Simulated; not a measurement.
# Mg2ScCr3S8: results and run times by method

The system is a crystal of composition Mg2ScCr3S8. A run at the r²SCAN level (14 atoms, 5×5×5 k mesh) needed 4.2 min, on 1 thread of an Arm Neoverse V2.

Cell: 14 atoms, space group R-3m, edges of 7.301 Å, angles of 60.2°, 19.74 Å³ per atom. Single points with forces, stress, populations and field gradients, computed with an electronic-structure code. Settings: a 5×5×5 k mesh; spin-polarised. Each one ran with 1 thread of an Arm Neoverse V2.
- PBE (plane waves to 420 eV with PAW): 1.7 min; gap 0.99 eV, pressure −0.4 GPa, largest force 0.057 eV/Å, net moment 9.00 μB
- r²SCAN (plane waves to 500 eV with PAW): 4.2 min; gap 1.63 eV, pressure −0.8 GPa, largest force 0.225 eV/Å, net moment 9.00 μB

No cost ratio is given, since the runs differ in settings.

The r²SCAN run was launched with `dft run input.yaml --threads 1 --pin off --max-ram 3072MiB --backend cpu --events-out ev --progress --plain --runs-dir out`.

Times are wall-clock times, each measured once on a host shared with other jobs, which makes it rough. The times of the program are those of a development build of December 2026. With spin, its times can include a search for a lower state. Gaps are read on the k mesh, which can miss the band edges. Results belong to these settings; their convergence is not shown here.
